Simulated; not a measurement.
# What r²SCAN and CCSD(T) cost for C5H6N2S

C5H6N2S (SMILES C=Cc1[nH]ncc1S) has 14 atoms, and is taken here as neutral and with spin multiplicity 1. A run at the CCSD(T)/def2-SVP level (146 basis functions) took 61 s, on 2 threads of an Arm Neoverse V2.

Neighbour distances include: C–S 1.77 Å, N–N 1.34 Å, C–N 1.33 to 1.37 Å, C–C 1.34 to 1.46 Å. Single points, run with an electronic-structure code. Each run used 2 threads of an Arm Neoverse V2.
- MP2 (def2-TZVPP, 343 functions; 12 frozen orbitals): 19 s; energy −700.70528 hartree, correlation energy −1.37492 hartree
- CCSD(T) (def2-SVP, 146 functions; 12 frozen orbitals): 61 s; energy −700.06959 hartree, correlation energy −1.21430 hartree

No cost ratio is given, since the runs differ in settings.

Another geometry was used too. Neighbour distances include: C–S 1.75 Å, N–N 1.32 Å, C–N 1.32 to 1.36 Å, C–C 1.33 to 1.44 Å. Single point, computed with an electronic-structure code. Settings: def2-SVP (146 functions); no search from other starts. r²SCAN-D4 took 3.6 s on 2 threads of an Arm Neoverse V2. Result: energy −701.24973 hartree, HOMO–LUMO gap 3.44 eV.

The CCSD(T)/def2-SVP run was launched with `dft run input.yaml --threads 2 --pin off --max-ram 5220MiB --events-out events.jsonl --progress --plain --runs-dir runs`.

Times are wall-clock times, each measured once on a host shared with other jobs, which makes it rough. The times of the program are those of a development build of December 2026. Unless noted, its times include a search for a lower state from other starts. The results hold for the settings shown, and need not be converged.
